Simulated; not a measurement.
# The cost of calculations on C4H2Te

C4H2Te has 7 atoms, and is taken here as neutral and with spin multiplicity 1. A run at the r²SCAN-D4/def2-SVP level (92 basis functions) finished in 2.2 s, on 1 thread of an Arm Neoverse V2. Every run below took under ten seconds.

Neighbour distances: C–Te 2.14 to 2.43 Å, C–C 1.27 to 1.40 Å, C–H 1.07 Å. Single points, computed with an electronic-structure code. Each run used 1 thread of an Arm Neoverse V2.

| Method | Basis | Energy (hartree) | Wall time | Notes |
| --- | --- | --- | --- | --- |
| r²SCAN-D4 | def2-SVP (92 functions) | −421.37348 | 2.2 s | no search from other starts; core potential |
| HF | STO-3G (49 functions) | −6697.69391 | 0.54 s |  |

No cost ratio is given, since the runs differ in settings.

The r²SCAN-D4/def2-SVP run was launched with `dft run input.yaml --threads 1 --pin off --max-ram 2610MiB --events-out events.jsonl --progress --plain --runs-dir runs`.

Each time is the wall time of a single run on a shared host, where other jobs can slow it. The program was a development build of December 2026, and later builds may differ in speed. Unless noted, its times include a search for a lower state from other starts. The results hold for the settings shown, and need not be converged.
